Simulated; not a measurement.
# C3H10OSi: results and run times by method

C3H10OSi has 15 atoms, and is taken here with a charge of −1 and with spin multiplicity 2. A run at the CCSD(T)/def2-SVP level (124 basis functions) finished in 27 s, on 8 threads of an Arm Neoverse V1.

Neighbour distances: Si–O 1.69 Å, Si–C 1.90 Å, O–H 1.01 Å, C–H 1.11 to 1.12 Å. Single points, run with an electronic-structure code. Settings: def2-SVP (124 functions); unrestricted. Each one ran with 8 threads of an Arm Neoverse V1.

| Method | Energy (hartree) | Correlation energy (hartree) | Wall time | Notes |
| --- | --- | --- | --- | --- |
| BLYP | −484.69484 | – | 1.4 s |  |
| PBE | −484.39909 | – | 1.3 s |  |
| r²SCAN | −484.66094 | – | 2.9 s |  |
| HF | −482.92260 | – | 1.6 s |  |
| B3LYP | −484.82887 | – | 1.4 s |  |
| PBE0-D4 | −484.46093 | – | 1.6 s |  |
| ωB97M-V | −484.65936 | – | 6.9 s |  |
| B2PLYP | −484.44792 | – | 2.3 s | 9 frozen orbitals |
| MP2 | −483.67594 | −0.75334 | 1.1 s | 9 frozen orbitals |
| RPA@PBE | −484.13297 | −1.25630 | 2.4 s | 9 frozen orbitals |
| CCSD(T) | −483.76236 | −0.83977 | 27 s | 9 frozen orbitals |

No ratio to PBE is drawn for the higher levels, because of different settings or searches for a lower state. MP2 gives 90 % of the correlation energy of CCSD(T).

The CCSD(T) run was launched with `dft run job.yaml --threads 8 --pin off --max-ram 17400MiB --events-out events.jsonl --progress --plain --runs-dir runs`.

Each time is the wall time of a single run on a shared host, where other jobs can slow it. The program was a development build of December 2026, and later builds may differ in speed. Unless noted, its times include a search for a lower state from other starts. The results hold for the settings shown, and need not be converged.
